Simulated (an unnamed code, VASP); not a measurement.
# What PBE and HSE06 cost for Si15AsO31

The system is a supercell of composition Si15AsO31. A run at the HSE06 level (47 atoms, 1×1×1 k mesh) took 19 min in VASP, on one NVIDIA H100 GPU and 4 MPI ranks on an AMD EPYC 7R13 (Zen 3).

Cell: 47 atoms, edges of 10.098 Å, angles of 119.6°, 119.6° and 90.7°, 15.59 Å³ per atom. Single points with forces, stress and populations, computed with VASP 6.6.1. Settings: a 1×1×1 k mesh; spin-polarised; total moment held.

| Method | Basis | Pressure (GPa) | Largest force (eV/Å) | Net moment (μB) | Wall time | Hardware | Notes |
| --- | --- | --- | --- | --- | --- | --- | --- |
| PBE | PAW (As, O, Si), 520 eV | 0.0 | 0.207 | 1.00 | 6.4 min | 1 MPI rank, AMD EPYC (Zen 5) | also fields on a grid |
| r²SCAN | PAW (As, O, Si), 580 eV | −4.5 | 0.571 | 1.00 | 18 min | 1 MPI rank, Intel Xeon Platinum 8488C (Sapphire Rapids) | also fields on a grid |
| HSE06 | PAW (As, O, Si), 520 eV | −4.7 | 0.819 | 1.00 | 19 min | 1 × NVIDIA H100 + 4 MPI ranks, AMD EPYC 7R13 (Zen 3) | PRECFOCK = Fast; also field gradients |

No ratio to PBE is drawn for r²SCAN or HSE06, since the runs differ in hardware and settings. The times of r²SCAN and HSE06 include a first step with PBE, which took 6.6 min and 3.7 min. A busy host probably lengthened the run of HSE06.

The cell is the same as above. Single points with forces, computed with the unnamed code. Settings: spin-polarised; total moment held. Each run used 8 threads of an AMD EPYC 9R45 (Zen 5).

| Method | Basis | k mesh | Gap (eV) | Largest force (eV/Å) | Net moment (μB) | Notes |
| --- | --- | --- | --- | --- | --- | --- |
| PBE | PAW (an earlier set), 420 eV | 2×2×2 shifted | 1.18 | 0.080 | 1.00 | started from an earlier run; also populations, field gradients and analysis of states |
| r²SCAN | PAW (an earlier set), 500 eV | 1×1×1 | 2.02 | 0.726 | 1.00 |  |
| HSE06 | PAW (an earlier set), 420 eV | 1×1×1 | 2.50 | 0.987 | 1.00 | started from an earlier run; also populations, field gradients and analysis of states |

No ratio to PBE is drawn for r²SCAN or HSE06, since the runs differ in settings.

Each step of the HSE06 (VASP) run was launched with `mpirun -np 4 vasp_std > vasp.out`.

Times are wall-clock times, each measured once on a host shared with other jobs, which makes it rough. Other jobs may have used the GPU too. The unnamed code was a development build of December 2026. Gaps lie between the cell's highest filled and lowest empty level on the k mesh. The 1×1×1 mesh is coarse, and a denser one would cost more. Results belong to these settings; their convergence is not shown here.
